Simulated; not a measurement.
# How long does CCSD(T) take for CH7NSi2?

CH7NSi2 (SMILES C[Si-]=[NH+][SiH3]) has 11 atoms, and is taken here as neutral and with spin multiplicity 1. A run at the CCSD(T)/def2-SVP level (99 basis functions) finished in 6.3 s, on 2 threads of an Intel Xeon Platinum 8375C (Ice Lake). Every run below took under ten seconds.

Neighbour distances include: Si–N 1.75 to 1.76 Å, Si–C 1.92 Å, Si–H 1.49 Å, N–H 1.02 Å. Single points, computed with an electronic-structure code. Hardware for each run: 2 threads of an Intel Xeon Platinum 8375C (Ice Lake).

| Method | Basis | Energy (hartree) | Correlation energy (hartree) | HOMO–LUMO gap (eV) | Dipole (D) | Wall time | Notes |
| --- | --- | --- | --- | --- | --- | --- | --- |
| PBE0 | def2-TZVPD (223 functions) | −675.75853 | – | 4.62 | 0.98 | 7.8 s | also forces |
| MP2 | def2-TZVPP (244 functions) | −674.95641 | −0.62260 | – | – | 8.1 s | 12 frozen orbitals |
| CCSD(T) | def2-SVP (99 functions) | −674.59083 | −0.57493 | – | – | 6.3 s | 12 frozen orbitals |

No ratio to PBE0/def2-TZVPD is drawn for MP2/def2-TZVPP or CCSD(T)/def2-SVP, since the runs differ in settings.

Another geometry was used too. Neighbour distances include: Si–N 1.74 Å, Si–C 1.92 Å, Si–H 1.46 to 1.47 Å, N–H 1.01 Å. Single point, run with an electronic-structure code. Settings: def2-SVP (99 functions); no search from other starts. r²SCAN-D4 took 2.0 s on 2 threads of an Intel Xeon Platinum 8375C (Ice Lake). Result: energy −675.69185 hartree.

The CCSD(T)/def2-SVP run was launched with `dft run input.yaml --threads 2 --pin off --max-ram 4350MiB --events-out events.jsonl --progress --plain --runs-dir runs`.

Each time is the wall time of a single run on a shared host, where other jobs can slow it. The program was a development build of December 2026, and later builds may differ in speed. Unless noted, its times include a search for a lower state from other starts. The results hold for the settings shown, and need not be converged.
